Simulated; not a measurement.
# How long does PBE0 take for C14H12Zr?

C14H12Zr has 27 atoms, and is taken here as neutral and with spin multiplicity 3, which need not be its ground state. A run at the PBE0-D4/def2-SVP level (287 basis functions) took 4.2 min, on 4 threads of an Arm Neoverse V2. Every run below took under five minutes.

Neighbour distances: Zr–C 2.22 to 2.54 Å, C–C 1.24 to 1.43 Å, C–H 1.08 to 1.10 Å. Single points, run with an electronic-structure code. Settings: def2-SVP (287 functions); unrestricted; no search from other starts; core potential. Hardware for each run: 4 threads of an Arm Neoverse V2.

| Method | Energy (hartree) | Wall time | Notes |
| --- | --- | --- | --- |
| PBE-D4 | −586.55353 | 52 s | started from an earlier run |
| r²SCAN-D4 | −586.91876 | 2.2 min | started from an earlier run |
| PBE0-D4 | −586.56540 | 4.2 min |  |

No ratio to PBE-D4 is drawn for r²SCAN-D4 or PBE0-D4, because of different settings or a start from an earlier run.

The PBE0-D4 run was launched with `dft run in.yaml --threads 4 --pin off --events-out ev --progress --plain --max-ram 6963MiB`.

Each time is the wall time of a single run on a shared host, where other jobs can slow it. The program was a development build of December 2026, and later builds may differ in speed. The results hold for the settings shown, and need not be converged.
